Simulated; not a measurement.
# C2H7CaSn at 2 levels of theory: results, times and hardware

C2H7CaSn has 11 atoms, and is taken here with a charge of +1 and with spin multiplicity 1. A run at the r²SCAN-D4/def2-SVP level (113 basis functions) needed 2.5 s, on 2 threads of an Arm Neoverse V1. Every run below took under ten seconds.

Neighbour distances include: Ca–Sn 3.71 Å, Ca–C 2.90 to 2.93 Å, C–C 1.33 Å, Sn–H 2.04 Å. Single points, computed with an electronic-structure code. Hardware for each run: 2 threads of an Arm Neoverse V1.

| Method | Basis | Energy (hartree) | Wall time | Notes |
| --- | --- | --- | --- | --- |
| r²SCAN-D4 | def2-SVP (113 functions) | −971.78860 | 2.5 s | no search from other starts; core potential |
| HF | STO-3G (57 functions) | −6711.72718 | 0.52 s |  |

No cost ratio is given, since the runs differ in settings.

The r²SCAN-D4/def2-SVP run was launched with `dft run input.yaml --threads 2 --pin off --max-ram 4350MiB --events-out events.jsonl --progress --plain --runs-dir runs`.

Times are wall-clock times, each measured once on a shared host, where other jobs can slow it. The times of the program are those of a development build of December 2026. Unless noted, its times include a search for a lower state from other starts. Results belong to these settings; their convergence is not shown here.
